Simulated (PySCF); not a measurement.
# C5HBrN2O2 at 2 levels of theory: results, times and hardware

C5HBrN2O2 (SMILES N#CC(=O)C(Br)=C(O)C#N) has 11 atoms, and is taken here as neutral and with spin multiplicity 1. An NMR calculation at the PBE0/pcSseg-1 level (199 basis functions) finished in 28 s in PySCF, on 1 thread of an Arm Neoverse V1. Every run below took under a minute.

Neighbour distances include: C–Br 1.90 Å, C–O 1.23 to 1.32 Å, C–N 1.14 Å, C–C 1.38 to 1.45 Å. NMR calculation, run with PySCF 2.14.0 (with in-house routines). Settings: pcSseg-1 (199 functions); density fitting; continuum solvent, dimethylsulfoxide. PBE0 took 28 s on 1 thread of an Arm Neoverse V1. Result: mean C shielding 46.7 ppm, mean H shielding 18.48 ppm, HOMO–LUMO gap 4.05 eV.

Another geometry was used too. Neighbour distances include: C–Br 1.91 Å, C–O 1.21 to 1.32 Å, C–N 1.14 Å, C–C 1.36 to 1.46 Å. NMR calculation, computed with PySCF 2.14.0 (with in-house routines). Settings: pcSseg-1 (199 functions); density fitting. BP86 took 42 s on 1 thread of an Arm Neoverse V1. Result: mean C shielding 48.9 ppm, mean H shielding 24.85 ppm, HOMO–LUMO gap 2.70 eV.

Times are wall-clock times, each measured once on a shared host, where other jobs can slow it. Results belong to these settings; their convergence is not shown here.
